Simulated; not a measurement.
# Timings for C5H5FO3: r²SCAN and PBE0

C5H5FO3 (SMILES C=C(F)OC(=O)C=CO) has 14 atoms, and is taken here as neutral and with spin multiplicity 3, which need not be its ground state. A run at the PBE0/def2-SVPD level (232 basis functions) finished in 20 s, on 2 threads of an Arm Neoverse V2. Every run below took under a minute.

Neighbour distances include: C–F 1.33 Å, C–O 1.22 to 1.37 Å, C–C 1.33 to 1.44 Å, O–H 1.00 Å. Single point, computed with an electronic-structure code. Settings: def2-SVPD (232 functions); unrestricted. PBE0 took 20 s on 2 threads of an Arm Neoverse V2. Result: energy −517.99138 hartree.

Another geometry was used too. Neighbour distances include: C–F 1.34 Å, C–O 1.21 to 1.37 Å, C–C 1.32 to 1.44 Å, O–H 0.99 Å. Single point, run with an electronic-structure code. Settings: def2-SVP (151 functions); unrestricted; no search from other starts. r²SCAN-D4 took 7.8 s on 2 threads of an Arm Neoverse V2. Result: energy −518.25085 hartree.

The PBE0/def2-SVPD run was launched with `dft run input.yaml --threads 2 --pin off --max-ram 5220MiB --events-out events.jsonl --progress --plain --runs-dir runs`.

Times are wall-clock times, each measured once on a host shared with other jobs, which makes it rough. The program was a development build of December 2026, and later builds may differ in speed. Unless noted, its times include a search for a lower state from other starts. The results hold for the settings shown, and need not be converged.
